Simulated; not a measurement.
# InAlNH4F at 3 levels of theory: results, times and hardware

InAlNH4F has 8 atoms, and is taken here as neutral and with spin multiplicity 1. A run at the CCSD(T)/def2-SVP level (92 basis functions) took 6.0 s, on 1 thread of an Intel Xeon 6975P-C (Granite Rapids). Every run below took under ten seconds.

Neighbour distances include: In–Al 3.25 Å, In–F 2.31 Å, In–N 2.41 Å, Al–F 1.80 Å. Single points, computed with an electronic-structure code. Settings: core potential. Each run used 1 thread of an Intel Xeon 6975P-C (Granite Rapids).
- PBE0 (def2-TZVPD, 212 functions; also forces): 7.8 s; energy −589.51375 hartree, HOMO–LUMO gap 5.17 eV, dipole 4.71 D
- MP2 (def2-TZVPP, 210 functions; 11 frozen orbitals): 5.7 s; energy −588.41439 hartree, correlation energy −0.83830 hartree
- CCSD(T) (def2-SVP, 92 functions; 11 frozen orbitals): 6.0 s; energy −587.85443 hartree, correlation energy −0.55732 hartree

No ratio to PBE0/def2-TZVPD is drawn for MP2/def2-TZVPP or CCSD(T)/def2-SVP, since the runs differ in settings.

The CCSD(T)/def2-SVP run was launched with `dft run input.yaml --threads 1 --pin off --max-ram 2610MiB --events-out events.jsonl --progress --plain --runs-dir runs`.

Times are wall-clock times, each measured once on a shared host, where other jobs can slow it. The program was a development build of December 2026, and later builds may differ in speed. Unless noted, its times include a search for a lower state from other starts. Results belong to these settings; their convergence is not shown here.
